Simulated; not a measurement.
C2HAlSe: results and run times by method

C2HAlSe (SMILES C#[C][Al+][Se]) has 5 atoms, and is taken here with a charge of +1 and with spin multiplicity 2. A run at the PBE0/def2-TZVPD level (183 basis functions) finished in 20 s, on 1 thread of an Arm Neoverse V1. Every run below took under a minute.

Neighbour distances: Al–Se 2.24 Å, Al–C 1.91 Å, C–C 1.22 Å, C–H 1.06 Å. Single points, run with an electronic-structure code. Settings: unrestricted. Each one ran with 1 thread of an AMD EPYC (Zen 3).

Method     Basis                    Energy (hartree)  Wall time  Notes
r²SCAN-D4  def2-SVP (83 functions)  −2719.94217       33 s       no search from other starts
HF         STO-3G (38 functions)    −2687.74847       23 s

No ratio is drawn from the two times, since the runs differ in settings. ⟨S²⟩ of the unrestricted determinant reaches 1.03, against 0.75 for a pure spin state.

Another geometry was used too. Neighbour distances: Al–Se 2.12 Å, Al–C 1.88 Å, C–C 1.22 Å, C–H 1.08 Å. Single point, computed with an electronic-structure code. Settings: def2-TZVPD (183 functions); unrestricted. PBE0 took 20 s on 1 thread of an Arm Neoverse V1. Result: energy −2719.98789 hartree.

The PBE0/def2-TZVPD run was launched with:
    dft run input.yaml --threads 1 --pin off --max-ram 2610MiB --events-out events.jsonl --progress --plain --runs-dir runs

Each time is the wall time of a single run on a host shared with other jobs, which makes it rough. The program was a development build of December 2026, and later builds may differ in speed. Unless noted, its times include a search for a lower state from other starts. The results hold for the settings shown, and need not be converged.
